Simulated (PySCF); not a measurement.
# The cost of calculations on SiPH6

SiPH6 (SMILES P.[SiH3]) has 8 atoms, and is taken here as neutral and with spin multiplicity 2. A run at the CCSD(T)/ma-def2-TZVP level (118 basis functions) needed 3.0 min in PySCF, on 1 thread of an Intel Xeon Platinum 8175M (Skylake).

Neighbour distances: P–H 1.42 to 1.44 Å, Si–H 1.49 to 1.50 Å. No bond of normal length joins SiH3 and PH3, which come within 3.03 Å. Single points, computed with PySCF 2.14.0 (with in-house routines). Settings: ma-def2-TZVP (118 functions); unrestricted. Each one ran with 1 thread of an Intel Xeon Platinum 8175M (Skylake).

| Method | Energy (hartree) | Correlation energy (hartree) | Dipole (D) | Wall time | Notes |
| --- | --- | --- | --- | --- | --- |
| HF | −633.11077 | – | 1.20 | 1.4 s | density fitting |
| PBE0-D3(BJ) | −634.13212 | – | 1.29 | 4.4 s | density fitting |
| MP2 | −633.38518 | −0.27439 | – | 6.3 s | 10 frozen orbitals |
| CCSD(T) | −633.45247 | −0.34169 | – | 3.0 min | 10 frozen orbitals |

On like hardware and at like settings, CCSD(T) took about 29 times as long as MP2. MP2 gives 80 % of the correlation energy of CCSD(T).

Each time is the wall time of a single run on a host shared with other jobs, which makes it rough. The results hold for the settings shown, and need not be converged.
